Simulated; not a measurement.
# Timings for GeH3O2: PBE, CCSD(T) and more

GeH3O2 has 6 atoms, and is taken here as neutral and with spin multiplicity 2. A run at the CCSD(T)/def2-SVP level (75 basis functions) finished in 16 s, on 1 thread of an Arm Neoverse V2. Every run below took under a minute.

Neighbour distances: Ge–O 1.79 to 1.80 Å, Ge–H 1.58 Å, O–H 0.97 Å. Single points, computed with an electronic-structure code. Settings: def2-SVP (75 functions); unrestricted. Each one ran with 1 thread of an Arm Neoverse V2.

| Method | Energy (hartree) | Correlation energy (hartree) | Wall time | Notes |
| --- | --- | --- | --- | --- |
| PBE | −2228.40017 | – | 1.8 s |  |
| r²SCAN | −2228.79537 | – | 6.3 s |  |
| HF | −2226.45901 | – | 0.84 s |  |
| B3LYP | −2228.91830 | – | 2.7 s |  |
| PBE0-D4 | −2228.45282 | – | 3.3 s |  |
| ωB97M-V | −2228.70607 | – | 15 s |  |
| MP2 | −2227.05194 | −0.59293 | 0.96 s | 11 frozen orbitals |
| CCSD(T) | −2227.07589 | −0.61687 | 16 s | 11 frozen orbitals |

No ratio to PBE is drawn for the higher levels, because of different settings or searches for a lower state. MP2 gives 96 % of the correlation energy of CCSD(T).

The CCSD(T) run was launched with `dft run run.yaml --threads 1 --pin off --max-ram 3480MiB --events-out events.jsonl --progress --plain --runs-dir runs`.

Each time is the wall time of a single run on a host shared with other jobs, which makes it rough. The times of the program are those of a development build of December 2026. Unless noted, its times include a search for a lower state from other starts. The results hold for the settings shown, and need not be converged.
